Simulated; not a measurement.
Zn15GaSi16P31: results and run times by method

The system is a supercell of composition Zn15GaSi16P31. A run at the r²SCAN level (63 atoms, 1×1×1 shifted k mesh) took 5.6 s, on one NVIDIA GB300 GPU and 8 threads of an Arm Neoverse V2. Every run below took under a minute.

Cell: 63 atoms, edges of 10.705, 10.705 and 10.445 Å, angles of 90°, 19.00 Å³ per atom. Single point with forces, populations and analysis of states, run with an electronic-structure code. Settings: plane waves to 500 eV with PAW; a 1×1×1 shifted k mesh; no spin polarisation; symmetry off. r²SCAN took 5.6 s on one NVIDIA GB300 GPU and 8 threads of an Arm Neoverse V2. Result: gap 1.07 eV, largest force 0.220 eV/Å.

Starting cell: 63 atoms, edges of 10.705, 10.705 and 10.445 Å, angles of 90°, 19.00 Å³ per atom. Its atoms' positions may differ from those above. Relaxation of the atoms, run with an electronic-structure code. Further output: populations. Settings: plane waves to 420 eV with PAW; a 1×1×1 shifted k mesh; no spin polarisation; symmetry off. PBEsol took 18 s on one NVIDIA GB300 GPU and 8 threads of an Arm Neoverse V2. Result: gap 1.39 eV.

The r²SCAN run was launched with:
    dft run in.yaml --threads 8 --pin off --max-ram 118750MiB --runs-dir r --events-out ev --progress --plain --backend cuda --devices 0,

Times are wall-clock times, each measured once on a shared host, where other jobs can slow it. Other jobs may have used the GPU too. The times of the program are those of a development build of December 2026. Gaps lie between the cell's highest filled and lowest empty level on the k mesh. The results hold for the settings shown, and need not be converged.
